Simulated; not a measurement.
# Sr3CaS4: results and run times by method

The system is a crystal of composition Sr3CaS4. A run at the r²SCAN level (8 atoms, 6×6×6 k mesh) took 15 s, on 2 threads of an Arm Neoverse V2. Every run below took under a minute.

Cell: 8 atoms, space group I4/mmm, edges of 7.299 Å, angles of 131.7°, 131.7° and 70.7°, 26.52 Å³ per atom. Single points with forces and stress, run with an electronic-structure code. Settings: a 6×6×6 k mesh; no spin polarisation. Hardware for each run: 2 threads of an Arm Neoverse V2.
- PBE (plane waves to 420 eV with PAW; also bands on a path): 8.7 s; gap 2.47 eV, pressure 0.4 GPa
- r²SCAN (plane waves to 500 eV with PAW): 15 s; gap 2.89 eV, pressure 0.0 GPa

No ratio is drawn from the two times, since the runs differ in settings.

The r²SCAN run was launched with `dft run input.yaml --threads 2 --pin off --max-ram 3686MiB --backend cpu --events-out ev --progress --plain --runs-dir out`.

Each time is the wall time of a single run on a host shared with other jobs, which makes it rough. The times of the program are those of a development build of December 2026. Gaps are read on the k mesh, which can miss the band edges. Results belong to these settings; their convergence is not shown here.
